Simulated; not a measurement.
# Timings for Li64O31: r²SCAN and HSE06

The system is a supercell of composition Li64O31 with a charge of +1 per cell. A run at the HSE06 level (95 atoms, 1×1×1 shifted k mesh) needed 34 s, on one NVIDIA GB300 GPU and 8 threads of an Arm Neoverse V2. Every run below took under a minute.

Cell: 95 atoms, edges of 9.160 Å, angles of 90°, 8.09 Å³ per atom. Single points with forces, populations and analysis of states, run with an electronic-structure code. Settings: a 1×1×1 shifted k mesh; spin-polarised; symmetry off. Each one ran with one NVIDIA GB300 GPU and 8 threads of an Arm Neoverse V2.

| Method | Basis | Gap (eV) | Largest force (eV/Å) | Net moment (μB) | Wall time |
| --- | --- | --- | --- | --- | --- |
| r²SCAN | PAW, 500 eV | 1.76 | 0.041 | 1.00 | 7.8 s |
| HSE06 | PAW, 420 eV | 2.33 | 0.040 | 1.00 | 34 s |

No cost ratio is given, since the runs differ in settings.

The HSE06 run was launched with `dft run in.yaml --threads 8 --pin off --max-ram 118750MiB --runs-dir r --events-out ev --progress --plain --backend cuda --devices 0,`.

Times are wall-clock times, each measured once on a host shared with other jobs, which makes it rough. Other jobs may have used the GPU too. The times of the program are those of a development build of December 2026. With spin, its times can include a search for a lower state. Gaps lie between the cell's highest filled and lowest empty level on the k mesh. Results belong to these settings; their convergence is not shown here.
